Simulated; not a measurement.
# How long does HSE06 take for ZnGeSb2?

The system is a crystal of composition ZnGeSb2. A run at the HSE06 level (8 atoms, 4×4×4 k mesh) finished in 2.7 min, on one NVIDIA H100 GPU and 2 threads of an AMD EPYC 7R13 (Zen 3). Every run below took under five minutes.

Cell: 8 atoms, space group I-42d, edges of 7.463 Å, angles of 131.6°, 131.6° and 70.9°, 28.47 Å³ per atom. Single points with forces, stress and bands on a path, computed with an electronic-structure code. Settings: no spin polarisation.

| Method | Basis | k mesh | Gap (eV) | Pressure (GPa) | Largest force (eV/Å) | Wall time | Hardware |
| --- | --- | --- | --- | --- | --- | --- | --- |
| PBE | PAW, 420 eV | 6×6×6 | 0.05 | 1.9 | 0.065 | 40 s | 2 threads, AMD EPYC 7R13 (Zen 3) |
| r²SCAN | PAW, 500 eV | 6×6×6 | 0.15 | 0.0 | 0.005 | 39 s | 2 threads, AMD EPYC 7R13 (Zen 3) |
| HSE06 | PAW, 420 eV | 4×4×4 | 0.52 | 0.3 | 0.160 | 2.7 min | 1 × NVIDIA H100 + 2 threads, AMD EPYC 7R13 (Zen 3) |

No ratio to PBE is drawn for r²SCAN or HSE06, since the runs differ in hardware or settings.

Starting cell: 8 atoms, space group I-42d, edges of 7.557 Å, angles of 131.6°, 131.6° and 70.9°, 29.55 Å³ per atom. Relaxation of cell and atoms, run with an electronic-structure code. Further output: fields on a grid. Settings: plane waves to 500 eV with PAW; a 6×6×6 k mesh; no spin polarisation. r²SCAN took 2.7 min on 2 threads of an AMD EPYC 7R13 (Zen 3). Result: relaxed volume 28.47 Å³/atom, gap 0.15 eV.

The r²SCAN (relaxation) run was launched with `dft run input.yaml --threads 2 --pin off --max-ram 20275MiB --backend cpu --events-out ev --progress --plain --runs-dir out`.

Each time is the wall time of a single run on a shared host, where other jobs can slow it. Other jobs may have used the GPU too. The times of the program are those of a development build of December 2026. Gaps are read on the k mesh, which can miss the band edges. Results belong to these settings; their convergence is not shown here.
